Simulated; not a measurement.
# The cost of calculations on C3H3ClO

C3H3ClO (SMILES CC(Cl)=C=O) has 8 atoms, and is taken here as neutral and with spin multiplicity 1. A run at the CCSD(T)/def2-TZVPP level (208 basis functions) needed 92 s, on 2 threads of an Arm Neoverse V2. Every run below took under five minutes.

Neighbour distances: C–Cl 1.73 Å, C–O 1.16 Å, C–C 1.31 to 1.49 Å, C–H 1.09 Å. Single points, run with an electronic-structure code. Each one ran with 2 threads of an Arm Neoverse V2.

| Method | Basis | Energy (hartree) | Correlation energy (hartree) | HOMO–LUMO gap (eV) | Dipole (D) | Wall time | Notes |
| --- | --- | --- | --- | --- | --- | --- | --- |
| BLYP-D4 | def2-TZVPP (208 functions) | −651.55469 | – | 2.55 | – | 2.0 s |  |
| revPBE-D4 | def2-TZVPP (208 functions) | −651.48231 | – | 2.56 | – | 2.0 s |  |
| B97M-V | def2-TZVPP (208 functions) | −651.45820 | – | 3.18 | – | 9.0 s |  |
| r²SCAN-D4 | def2-TZVPP (208 functions) | −651.46140 | – | 2.93 | 1.85 | 4.9 s | also forces |
| HSE06-D4 | def2-TZVPP (208 functions) | −651.21086 | – | 4.07 | – | 3.1 s |  |
| PBE0-D4 | def2-TZVPP (208 functions) | −651.22864 | – | 4.85 | – | 2.6 s |  |
| r²SCANh-D4 | def2-TZVPP (208 functions) | −651.44776 | – | 3.80 | – | 4.7 s |  |
| PBE-QIDH | def2-TZVPP (208 functions) | −651.10557 | – | – | – | 5.5 s | 9 frozen orbitals |
| MP2 | def2-QZVPP (388 functions) | −650.73721 | −0.96016 | – | – | 18 s | 9 frozen orbitals |
| RPA@PBE | def2-TZVPP (208 functions) | −651.11414 | −1.41435 | – | – | 4.7 s | 9 frozen orbitals |
| CCSD(T) | def2-TZVPP (208 functions) | −650.71924 | −0.96335 | – | – | 92 s | 9 frozen orbitals |

At the same numerical settings on the same kind of machine, PBE-QIDH/def2-TZVPP took about 2.8 times as long as BLYP-D4/def2-TZVPP, RPA@PBE/def2-TZVPP about 2.4 times and CCSD(T)/def2-TZVPP about 46 times. No ratio to BLYP-D4/def2-TZVPP is drawn for r²SCAN-D4/def2-TZVPP or MP2/def2-QZVPP, since the runs differ in settings.

The CCSD(T)/def2-TZVPP run was launched with `dft run in.yaml --threads 2 --pin off --events-out ev --progress --plain --max-ram 4352MiB`.

Times are wall-clock times, each measured once on a shared host, where other jobs can slow it. The program was a development build of December 2026, and later builds may differ in speed. Unless noted, its times include a search for a lower state from other starts. Results belong to these settings; their convergence is not shown here.
